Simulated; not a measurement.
How long does CCSD(T) take for Ge2S3?

Ge2S3 has 5 atoms, and is taken here as neutral and with spin multiplicity 1. A run at the CCSD(T)/def2-TZVP level (207 basis functions) needed 87 s, on 4 threads of an Arm Neoverse V2, building on an earlier run. Every run below took under five minutes.

Neighbour distances: Ge–S 2.31 to 2.52 Å, S–S 2.15 Å. Single points, computed with an electronic-structure code. Settings: def2-TZVP (207 functions); no search from other starts; started from an earlier run. Each run used 4 threads of an Arm Neoverse V2.

Method     Energy (hartree)  Correlation energy (hartree)  HOMO–LUMO gap (eV)  Dipole (D)  Wall time  Notes
PBE-D4     −5347.64527       –                             2.85                0.65        2.2 s      also forces
r²SCAN-D4  −5348.65466       –                             3.20                –           4.5 s
HSE06-D4   −5347.80483       –                             4.04                –           3.9 s
PBE0-D4    −5347.82425       –                             4.80                –           4.2 s
ωB97X-V    −5348.16351       –                             8.79                –           9.0 s
RPA@PBE    −5344.88871       −1.52767                      –                   –           3.9 s      33 frozen orbitals
CCSD(T)    −5344.51584       −1.05825                      –                   –           87 s       33 frozen orbitals

No ratio to PBE-D4 is drawn for the higher levels, since the runs differ in settings.

The CCSD(T) run was launched with:
    dft run in.yaml --threads 4 --pin off --events-out ev --progress --plain --max-ram 4787MiB

Times are wall-clock times, each measured once on a host shared with other jobs, which makes it rough. The program was a development build of December 2026, and later builds may differ in speed. The results hold for the settings shown, and need not be converged.
